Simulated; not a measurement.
# The cost of calculations on C6H7ClS

C6H7ClS (SMILES C=C1C=C(Cl)SCC1) has 15 atoms, and is taken here as neutral and with spin multiplicity 1. A run at the r²SCAN-D4/def2-SVP level (155 basis functions) took 2.8 s, on 4 threads of an Arm Neoverse V1.

Neighbour distances: C–Cl 1.73 Å, C–S 1.75 to 1.83 Å, C–C 1.33 to 1.52 Å, C–H 1.08 to 1.09 Å. Single points, run with an electronic-structure code. Each run used 4 threads of an Arm Neoverse V1.

| Method | Basis | Energy (hartree) | Wall time | Notes |
| --- | --- | --- | --- | --- |
| r²SCAN-D4 | def2-SVP (155 functions) | −1090.58221 | 2.8 s | no search from other starts |
| HF | STO-3G (55 functions) | −1076.22521 | 0.26 s |  |

No cost ratio is given, since the runs differ in settings.

The r²SCAN-D4/def2-SVP run was launched with `dft run input.yaml --threads 4 --pin off --max-ram 7830MiB --events-out events.jsonl --progress --plain --runs-dir runs`.

Each time is the wall time of a single run on a host shared with other jobs, which makes it rough. The times of the program are those of a development build of December 2026. Unless noted, its times include a search for a lower state from other starts. The results hold for the settings shown, and need not be converged.
